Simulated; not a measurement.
Timings for Mg2ZnO3: PBE and r²SCAN

The system is a crystal of composition Mg2ZnO3. A run at the r²SCAN level (12 atoms, 6×6×6 k mesh) took 55 s, on 1 thread of an Intel Xeon Platinum 8259CL (Cascade Lake). Every run below took under a minute.

Starting cell: 12 atoms, space group C2/m, edges of 5.416, 5.416 and 5.414 Å, angles of 99.6°, 99.6° and 120°, 10.80 Å³ per atom. Relaxation of cell and atoms, computed with an electronic-structure code. Settings: plane waves to 420 eV with PAW; a 3×3×3 k mesh; no spin polarisation. PBE took 41 s on 1 thread of an Intel Xeon Platinum 8259CL (Cascade Lake). Result: relaxed volume 9.80 Å³/atom, gap 2.93 eV.

Another cell: 12 atoms, space group C2/m, edges of 5.244, 5.244 and 5.237 Å, angles of 99.6°, 99.6° and 120°, 9.80 Å³ per atom. Single point with forces and stress, computed with an electronic-structure code. Settings: plane waves to 500 eV with PAW; a 6×6×6 k mesh; no spin polarisation. r²SCAN took 55 s on 1 thread of an Intel Xeon Platinum 8259CL (Cascade Lake). Result: gap 3.59 eV, pressure −6.1 GPa, largest force 0.110 eV/Å.

The r²SCAN run was launched with:
    dft run input.yaml --threads 1 --pin off --max-ram 2560MiB --backend cpu --events-out ev --progress --plain --runs-dir out

Each time is the wall time of a single run on a host shared with other jobs, which makes it rough. The times of the program are those of a development build of December 2026. Gaps are read on the k mesh, which can miss the band edges. Results belong to these settings; their convergence is not shown here.
